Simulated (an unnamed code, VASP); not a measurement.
# How long does r²SCAN take for H8SO6?

The system is a disordered cell of composition H8SO6. A run at the r²SCAN-D3(BJ) level (15 atoms, 1×1×1 k mesh) finished in 42 s in VASP, with 1 MPI rank on an Intel Xeon 6975P-C (Granite Rapids).

Starting cell: 15 atoms, edges of 5.589 Å, angles of 90°, 11.64 Å³ per atom. Relaxation of the atoms, computed with the unnamed code. Settings: plane waves to 420 eV with PAW; a 1×1×1 k mesh; no spin polarisation; PBE-D3(BJ). Result: gap 3.46 eV.

Another structure of this composition: 15 atoms, edges of 5.789 Å, angles of 90°, 12.93 Å³ per atom. Single point with forces and stress, computed with VASP 6.6.1. Settings: plane waves to 520 eV with PAW (H, O, S); a 1×1×1 k mesh; no spin polarisation. r²SCAN-D3(BJ) took 42 s with 1 MPI rank on an Intel Xeon 6975P-C (Granite Rapids). Result: pressure −0.2 GPa, largest force 4.911 eV/Å.

The forces show that the atoms are well away from equilibrium. The time of r²SCAN-D3(BJ) includes a first step with PBE, which took 11 s.

Each step of the r²SCAN-D3(BJ) run was launched with `mpirun -np 1 vasp_gam > vasp.out`.

Each time is the wall time of a single run on a host shared with other jobs, which makes it rough. The unnamed code was a development build of December 2026. Gaps lie between the cell's highest filled and lowest empty level on the k mesh. The 1×1×1 mesh is coarse, and a denser one would cost more. Results belong to these settings; their convergence is not shown here.
